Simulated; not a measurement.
# Timings for C3H9O3Si: PBE, CCSD(T) and more

C3H9O3Si (SMILES CC(=O)[O-].CO[SiH3]) has 16 atoms, and is taken here with a charge of −1 and with spin multiplicity 1. A run at the CCSD(T)/def2-TZVPPD level (432 basis functions) took 32 s, on one NVIDIA H100 GPU and 2 threads of an AMD EPYC 7R13 (Zen 3).

Neighbour distances include: Si–O 1.70 Å, C–O 1.23 to 1.39 Å, C–C 1.52 Å, Si–H 1.50 to 1.55 Å. No bond of normal length joins C2H3O2 and CH6OSi, which come within 3.19 Å. Single points, computed with an electronic-structure code. Settings: def2-TZVPPD (432 functions). Each run used one NVIDIA H100 GPU and 2 threads of an AMD EPYC 7R13 (Zen 3).

| Method | Energy (hartree) | Correlation energy (hartree) | HOMO–LUMO gap (eV) | Wall time | Notes |
| --- | --- | --- | --- | --- | --- |
| PBE-D4 | −634.57030 | – | – | 3.5 s |  |
| r²SCAN-D4 | −634.89853 | – | – | 3.4 s |  |
| B3LYP-D4 | −635.16038 | – | – | 2.5 s |  |
| PBE0-D4 | −634.60217 | – | 3.80 | 2.8 s |  |
| ωB97M-V | −634.95211 | – | – | 4.2 s |  |
| CCSD(T) | −634.02048 | −1.47224 | – | 32 s | 11 frozen orbitals |

No ratio to PBE-D4 is drawn for the higher levels, because of a GPU on a shared host.

The CCSD(T) run was launched with `dft run in.yaml --threads 2 --pin off --events-out ev --progress --plain --max-ram 22528MiB --backend cuda --devices 0, --max-vram 18GiB`.

Times are wall-clock times, each measured once on a shared host, where other jobs can slow it. Other jobs may have used the GPU too. The times of the program are those of a development build of December 2026. Unless noted, its times include a search for a lower state from other starts. Results belong to these settings; their convergence is not shown here.
